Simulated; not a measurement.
# The cost of calculations on Ta3F2

The system is a crystal of composition Ta3F2. A run at the r²SCAN level (5 atoms, 14×14×14 k mesh) finished in 45 s, on 1 thread of an Intel Xeon 6975P-C (Granite Rapids). Every run below took under five minutes.

Cell: 5 atoms, space group I4/mmm, edges of 9.897 Å, angles of 161.2°, 161.2° and 26.8°, 20.22 Å³ per atom. Single points with forces and stress, run with an electronic-structure code. Settings: a 14×14×14 k mesh; no spin polarisation. Hardware for each run: 1 thread of an Intel Xeon 6975P-C (Granite Rapids).
- PBE (plane waves to 420 eV with PAW; also bands on a path, DOS, Bader charges and populations): 2.2 min; no gap, pressure 0.0 GPa, largest force 0.004 eV/Å
- r²SCAN (plane waves to 500 eV with PAW): 45 s; no gap, pressure −2.4 GPa, largest force 0.419 eV/Å

No cost ratio is given, since the runs differ in settings.

The r²SCAN run was launched with `dft run input.yaml --threads 1 --pin off --max-ram 2560MiB --backend cpu --events-out ev --progress --plain --runs-dir out`.

Times are wall-clock times, each measured once on a shared host, where other jobs can slow it. The times of the program are those of a development build of December 2026. Results belong to these settings; their convergence is not shown here.
